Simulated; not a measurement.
What HF and r²SCAN cost for C4H10AlB

C4H10AlB has 16 atoms, and is taken here as neutral and with spin multiplicity 1. A run at the r²SCAN-D4/def2-SVP level (138 basis functions) finished in 1.6 s, on 2 threads of an Intel Xeon 6975P-C (Granite Rapids). Every run below took under ten seconds.

Neighbour distances include: Al–C 1.98 to 2.09 Å, Al–B 2.33 Å, C–C 1.33 to 1.47 Å, B–C 1.52 Å. Single points, run with an electronic-structure code. Each run used 2 threads of an Intel Xeon 6975P-C (Granite Rapids).

Method     Basis                     Energy (hartree)  HOMO–LUMO gap (eV)  Wall time  Notes
r²SCAN-D4  def2-SVP (138 functions)  −425.32089        2.85                1.6 s      no search from other starts
HF         STO-3G (44 functions)     −418.79467        –                   0.18 s

No ratio is drawn from the two times, since the runs differ in settings.

The r²SCAN-D4/def2-SVP run was launched with:
    dft run input.yaml --threads 2 --pin off --max-ram 5220MiB --events-out events.jsonl --progress --plain --runs-dir runs

Times are wall-clock times, each measured once on a host shared with other jobs, which makes it rough. The times of the program are those of a development build of December 2026. Unless noted, its times include a search for a lower state from other starts. Results belong to these settings; their convergence is not shown here.
